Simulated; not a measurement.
# The cost of calculations on CH5AlBe

CH5AlBe has 8 atoms, and is taken here as neutral and with spin multiplicity 1. A run at the r²SCAN-D4/def2-SVP level (66 basis functions) took 0.99 s, on 2 threads of an Intel Xeon Platinum 8259CL (Cascade Lake).

Neighbour distances include: Al–C 1.88 Å, Be–Al 2.43 Å, Al–H 1.59 Å, C–H 1.10 to 1.11 Å. Single points, run with an electronic-structure code. Hardware for each run: 2 threads of an Intel Xeon Platinum 8259CL (Cascade Lake).

| Method | Basis | Energy (hartree) | Wall time | Notes |
| --- | --- | --- | --- | --- |
| r²SCAN-D4 | def2-SVP (66 functions) | −297.95591 | 0.99 s | no search from other starts |
| HF | STO-3G (24 functions) | −293.59765 | 0.12 s |  |

No cost ratio is given, since the runs differ in settings.

The r²SCAN-D4/def2-SVP run was launched with `dft run input.yaml --threads 2 --pin off --max-ram 4350MiB --events-out events.jsonl --progress --plain --runs-dir runs`.

Each time is the wall time of a single run on a host shared with other jobs, which makes it rough. The program was a development build of December 2026, and later builds may differ in speed. Unless noted, its times include a search for a lower state from other starts. Results belong to these settings; their convergence is not shown here.
